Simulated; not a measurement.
# What r²SCAN and CCSD(T) cost for C2BMg

C2BMg has 4 atoms, and is taken here with a charge of +1 and with spin multiplicity 3, which need not be its ground state. A run at the CCSD(T)/def2-TZVPP level (125 basis functions) needed 87 s, on 1 thread of an Arm Neoverse V1. Every run below took under five minutes.

Neighbour distances: Mg–C 2.13 Å, C–C 1.26 Å, B–C 1.42 Å. Single point, run with an electronic-structure code. Settings: def2-TZVPP (125 functions); unrestricted. CCSD(T) (4 frozen orbitals) took 87 s on 1 thread of an Arm Neoverse V1. Result: energy −300.19064 hartree, correlation energy −0.53388 hartree.

⟨S²⟩ of the unrestricted determinant reaches 2.49, against 2.00 for a pure spin state. The T1 diagnostic reaches 0.056, so coupled cluster is less dependable here than usual.

Another geometry was used too. Neighbour distances: Mg–C 2.11 Å, C–C 1.23 Å, B–C 1.43 Å. Single point, run with an electronic-structure code. Settings: def2-SVP (60 functions); unrestricted; no search from other starts. r²SCAN-D4 took 4.5 s on 1 thread of an Arm Neoverse V1. Result: energy −300.42774 hartree.

The CCSD(T)/def2-TZVPP run was launched with `dft run input.yaml --threads 1 --pin off --max-ram 2610MiB --events-out events.jsonl --progress --plain --runs-dir runs`.

Times are wall-clock times, each measured once on a shared host, where other jobs can slow it. The times of the program are those of a development build of December 2026. Unless noted, its times include a search for a lower state from other starts. The results hold for the settings shown, and need not be converged.
